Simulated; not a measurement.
# C4H6B2Cl2: results and run times by method

C4H6B2Cl2 (SMILES BC=C(C=C)B(Cl)Cl) has 14 atoms, and is taken here as neutral and with spin multiplicity 1. A run at the CCSD(T)/def2-SVP level (150 basis functions) took 32 s, on 4 threads of an Arm Neoverse V1.

Neighbour distances include: B–Cl 1.76 Å, C–C 1.35 to 1.47 Å, B–C 1.54 to 1.57 Å, C–H 1.09 to 1.10 Å. Single points, run with an electronic-structure code. Hardware for each run: 4 threads of an Arm Neoverse V1.
- MP2 (def2-TZVPP, 354 functions; 16 frozen orbitals): 11 s; energy −1124.66844 hartree, correlation energy −1.20663 hartree
- CCSD(T) (def2-SVP, 150 functions; 16 frozen orbitals): 32 s; energy −1123.99492 hartree, correlation energy −1.06489 hartree

No cost ratio is given, since the runs differ in settings.

Another geometry was used too. Neighbour distances include: B–Cl 1.72 to 1.73 Å, C–C 1.33 to 1.46 Å, B–C 1.54 to 1.56 Å, C–H 1.08 to 1.09 Å. Single point, run with an electronic-structure code. Settings: def2-SVP (150 functions); no search from other starts. r²SCAN-D4 took 2.0 s on 4 threads of an Arm Neoverse V1. Result: energy −1125.53249 hartree.

The CCSD(T)/def2-SVP run was launched with `dft run input.yaml --threads 4 --pin off --max-ram 7830MiB --events-out events.jsonl --progress --plain --runs-dir runs`.

Times are wall-clock times, each measured once on a host shared with other jobs, which makes it rough. The program was a development build of December 2026, and later builds may differ in speed. Unless noted, its times include a search for a lower state from other starts. Results belong to these settings; their convergence is not shown here.
